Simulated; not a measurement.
# ZrB12 at 5 levels of theory: results, times and hardware

ZrB12 has 13 atoms, and is taken here as neutral and with spin multiplicity 3, which need not be its ground state. A run at the MP2/def2-SVP level (199 basis functions) finished in 12 s, on 4 threads of an Arm Neoverse V1, building on an earlier run. Every run below took under five minutes.

Neighbour distances: Zr–B 2.33 to 3.11 Å, B–B 1.60 to 1.73 Å. Single points, run with an electronic-structure code. Settings: unrestricted; no search from other starts; core potential; started from an earlier run. Each run used 4 threads of an Arm Neoverse V1.
- BLYP-D4 (def2-TZVP, 412 functions): 26 s; energy −344.96682 hartree
- PBE-D4 (def2-TZVP, 412 functions): 23 s; energy −344.72736 hartree
- r²SCAN-D4 (def2-TZVP, 412 functions): 57 s; energy −344.98869 hartree
- PBE0-D4 (def2-TZVP, 412 functions): 59 s; energy −344.73337 hartree
- MP2 (def2-SVP, 199 functions; 12 frozen orbitals): 12 s; energy −343.48593 hartree, correlation energy −1.38823 hartree

No ratio to PBE-D4/def2-TZVP is drawn for r²SCAN-D4/def2-TZVP, PBE0-D4/def2-TZVP or MP2/def2-SVP, because of different settings or a start from an earlier run. ⟨S²⟩ of the unrestricted determinant reaches 2.20, against 2.00 for a pure spin state.

The MP2/def2-SVP run was launched with `dft run in.yaml --threads 4 --pin off --events-out ev --progress --plain --max-ram 6963MiB`.

Each time is the wall time of a single run on a shared host, where other jobs can slow it. The times of the program are those of a development build of December 2026. Results belong to these settings; their convergence is not shown here.
